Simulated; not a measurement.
C2H6Se2 at 4 levels of theory: results, times and hardware

C2H6Se2 has 10 atoms, and is taken here with a charge of +1 and with spin multiplicity 2. A run at the CCSD(T)/def2-SVP level (122 basis functions) took 22 s, on 4 threads of an AMD EPYC 9R45 (Zen 5), building on an earlier run.

Neighbour distances: Se–Se 2.32 Å, C–Se 1.96 Å, C–H 1.10 Å. Single points, computed with an electronic-structure code. Settings: unrestricted; no search from other starts; started from an earlier run. Each one ran with 4 threads of an AMD EPYC 9R45 (Zen 5).

Method     Basis                      Energy (hartree)  Correlation energy (hartree)  Wall time  Notes
PBE-D4     def2-TZVP (194 functions)  −4881.84959       –                             1.1 s
r²SCAN-D4  def2-TZVP (194 functions)  −4882.59748       –                             2.6 s
PBE0-D4    def2-TZVP (194 functions)  −4882.00611       –                             4.2 s
CCSD(T)    def2-SVP (122 functions)   −4878.78374       −0.79760                      22 s       20 frozen orbitals

No ratio to PBE-D4/def2-TZVP is drawn for r²SCAN-D4/def2-TZVP, PBE0-D4/def2-TZVP or CCSD(T)/def2-SVP, because of different settings or a start from an earlier run.

The CCSD(T)/def2-SVP run was launched with:
    dft run in.yaml --threads 4 --pin off --events-out ev --progress --plain --max-ram 3916MiB

Each time is the wall time of a single run on a host shared with other jobs, which makes it rough. The times of the program are those of a development build of December 2026. The results hold for the settings shown, and need not be converged.
